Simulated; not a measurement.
# How long does CCSD(T) take for BHS2O?

BHS2O has 5 atoms, and is taken here as neutral and with spin multiplicity 1. A run at the CCSD(T)/def2-TZVPP level (160 basis functions) needed 24 s, on 2 threads of an Arm Neoverse V2. Every run below took under a minute.

Neighbour distances: S–S 2.17 Å, B–S 1.77 to 1.78 Å, B–O 1.33 Å, O–H 0.96 Å. Single points, run with an electronic-structure code. Settings: def2-TZVPP (160 functions). Hardware for each run: 2 threads of an Arm Neoverse V2.
- PBE-D4: 1.4 s; energy −896.75733 hartree
- r²SCAN-D4: 3.7 s; energy −897.10100 hartree
- B3LYP-D4: 2.3 s; energy −897.24652 hartree
- PBE0-D4: 2.2 s; energy −896.81888 hartree, HOMO–LUMO gap 4.34 eV
- ωB97M-V: 7.0 s; energy −897.13525 hartree
- CCSD(T) (12 frozen orbitals): 24 s; energy −896.06245 hartree, correlation energy −0.73293 hartree

With matching settings and hardware, r²SCAN-D4 took about 2.5 times as long as PBE-D4, ωB97M-V about 4.8 times and CCSD(T) about 16 times.

The CCSD(T) run was launched with `dft run in.yaml --threads 2 --pin off --events-out ev --progress --plain --max-ram 4352MiB`.

Times are wall-clock times, each measured once on a shared host, where other jobs can slow it. The program was a development build of December 2026, and later builds may differ in speed. Unless noted, its times include a search for a lower state from other starts. Results belong to these settings; their convergence is not shown here.
